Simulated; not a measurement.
# What HF and r²SCAN cost for C2H4I2

C2H4I2 has 8 atoms, and is taken here as neutral and with spin multiplicity 1. A run at the r²SCAN-D4/def2-SVP level (100 basis functions) needed 2.6 s, on 2 threads of an Arm Neoverse V1.

Neighbour distances include: I–I 2.92 Å, C–I 2.13 Å, C–C 1.31 Å, I–H 1.69 Å. Single points, computed with an electronic-structure code. Each run used 2 threads of an Arm Neoverse V1.
- r²SCAN-D4 (def2-SVP, 100 functions; no search from other starts; core potential): 2.6 s; energy −674.04281 hartree
- HF (STO-3G, 68 functions): 1.4 s; energy −13778.29885 hartree

No ratio is drawn from the two times, since the runs differ in settings.

The r²SCAN-D4/def2-SVP run was launched with `dft run input.yaml --threads 2 --pin off --max-ram 4350MiB --events-out events.jsonl --progress --plain --runs-dir runs`.

Each time is the wall time of a single run on a shared host, where other jobs can slow it. The program was a development build of December 2026, and later builds may differ in speed. Unless noted, its times include a search for a lower state from other starts. Results belong to these settings; their convergence is not shown here.
